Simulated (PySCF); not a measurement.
# The cost of calculations on C4H6BN

C4H6BN (SMILES C#C[BH-](C)[N+]#C) has 12 atoms, and is taken here as neutral and with spin multiplicity 1. An NMR calculation at the B3LYP/pcSseg-2 level (300 basis functions) took 41 s in PySCF, on 1 thread of an Arm Neoverse V1. Every run below took under five minutes.

Neighbour distances include: C–N 1.15 Å, C–C 1.22 Å, B–N 1.57 Å, B–C 1.57 to 1.62 Å. NMR calculations, computed with PySCF 2.14.0 (with in-house routines). Settings: pcSseg-2 (300 functions); density fitting. Each run used 1 thread of an Arm Neoverse V1.

| Method | Mean C shielding (ppm) | Mean H shielding (ppm) | HOMO–LUMO gap (eV) | Wall time |
| --- | --- | --- | --- | --- |
| KT2 | 111.7 | 29.38 | 3.32 | 57 s |
| PBE | 103.6 | 29.50 | 3.27 | 59 s |
| B3LYP | 103.2 | 29.80 | 4.90 | 41 s |
| BHandHLYP | 106.6 | 29.91 | 7.46 | 38 s |
| PBE0 | 106.7 | 29.67 | 5.40 | 42 s |

At the same numerical settings on the same kind of machine, PBE0 took about 0.70 times as long as PBE. A ratio under one can come from fewer iterations or a quieter host.

Times are wall-clock times, each measured once on a shared host, where other jobs can slow it. The results hold for the settings shown, and need not be converged.
